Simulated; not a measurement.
# C4H2N at 2 levels of theory: results, times and hardware

C4H2N has 7 atoms, and is taken here with a charge of +1 and with spin multiplicity 1. A run at the HSE06/ANO-RCC-VTZP level (178 basis functions) finished in 14 s, on 1 thread of an Arm Neoverse V2. Every run below took under a minute.

Neighbour distances: C–N 1.16 Å, C–C 1.21 to 1.40 Å, C–H 1.06 to 1.08 Å. Single points, run with an electronic-structure code. Settings: unrestricted. Each run used 1 thread of an Arm Neoverse V2.

| Method | Basis | Energy (hartree) | Wall time | Notes |
| --- | --- | --- | --- | --- |
| PBE | def2-SVP (80 functions) | −207.49920 | 1.7 s | density fitting |
| HSE06 | ANO-RCC-VTZP (178 functions) | −207.81121 | 14 s |  |

No ratio is drawn from the two times, since the runs differ in settings.

The HSE06/ANO-RCC-VTZP run was launched with `dft run in.yaml --threads 1 --pin off --max-ram 3480MiB --events-out events.jsonl --progress --plain --runs-dir runs`.

Each time is the wall time of a single run on a shared host, where other jobs can slow it. The program was a development build of December 2026, and later builds may differ in speed. Unless noted, its times include a search for a lower state from other starts. The results hold for the settings shown, and need not be converged.
